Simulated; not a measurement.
# What HF and r²SCAN cost for C4H7F2N

C4H7F2N (SMILES FCC1NCC1F) has 14 atoms, and is taken here as neutral and with spin multiplicity 1. A run at the r²SCAN-D4/def2-SVP level (133 basis functions) needed 1.6 s, on 4 threads of an Arm Neoverse V2.

Neighbour distances include: C–F 1.37 Å, C–N 1.47 Å, C–C 1.53 to 1.54 Å, N–H 1.01 Å. Single points, run with an electronic-structure code. Each run used 4 threads of an Arm Neoverse V2.
- r²SCAN-D4 (def2-SVP, 133 functions; no search from other starts): 1.6 s; energy −410.49987 hartree
- HF (STO-3G, 42 functions): 0.14 s; energy −403.48251 hartree

No ratio is drawn from the two times, since the runs differ in settings.

The r²SCAN-D4/def2-SVP run was launched with `dft run input.yaml --threads 4 --pin off --max-ram 7830MiB --events-out events.jsonl --progress --plain --runs-dir runs`.

Times are wall-clock times, each measured once on a shared host, where other jobs can slow it. The program was a development build of December 2026, and later builds may differ in speed. Unless noted, its times include a search for a lower state from other starts. The results hold for the settings shown, and need not be converged.
